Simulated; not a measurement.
CH4MgNO at 4 levels of theory: results, times and hardware

CH4MgNO has 8 atoms, and is taken here with a charge of −1 and with spin multiplicity 1. A run at the CCSD(T)/def2-SVPD level (116 basis functions) took 16 s, on 2 threads of an Arm Neoverse V1. Every run below took under a minute.

Neighbour distances include: Mg–O 2.17 Å, Mg–N 2.20 Å, Mg–C 2.51 Å, C–O 1.26 Å. Single points, run with an electronic-structure code. Each run used 2 threads of an Arm Neoverse V1.

Method   Basis                        Energy (hartree)  Correlation energy (hartree)  HOMO–LUMO gap (eV)  Wall time  Notes
PBE0     def2-TZVPD (185 functions)   −370.40350        –                             4.89                4.2 s      also forces
MP2      def2-TZVPPD (217 functions)  −370.07543        −0.84075                      –                   4.2 s      4 frozen orbitals
CCSD(T)  def2-SVPD (116 functions)    −369.60227        −0.62991                      –                   16 s       4 frozen orbitals

No ratio to PBE0/def2-TZVPD is drawn for MP2/def2-TZVPPD or CCSD(T)/def2-SVPD, since the runs differ in settings.

Another geometry was used too. Neighbour distances include: Mg–O 1.97 Å, Mg–N 2.53 Å, Mg–C 2.34 Å, C–O 1.26 Å. Single point, computed with an electronic-structure code. Settings: def2-SVPD (116 functions); no search from other starts. r²SCAN-D4 took 2.1 s on 2 threads of an Arm Neoverse V1. Result: energy −370.30345 hartree.

The CCSD(T)/def2-SVPD run was launched with:
    dft run input.yaml --threads 2 --pin off --max-ram 4350MiB --events-out events.jsonl --progress --plain --runs-dir runs

Times are wall-clock times, each measured once on a shared host, where other jobs can slow it. The times of the program are those of a development build of December 2026. Unless noted, its times include a search for a lower state from other starts. The results hold for the settings shown, and need not be converged.
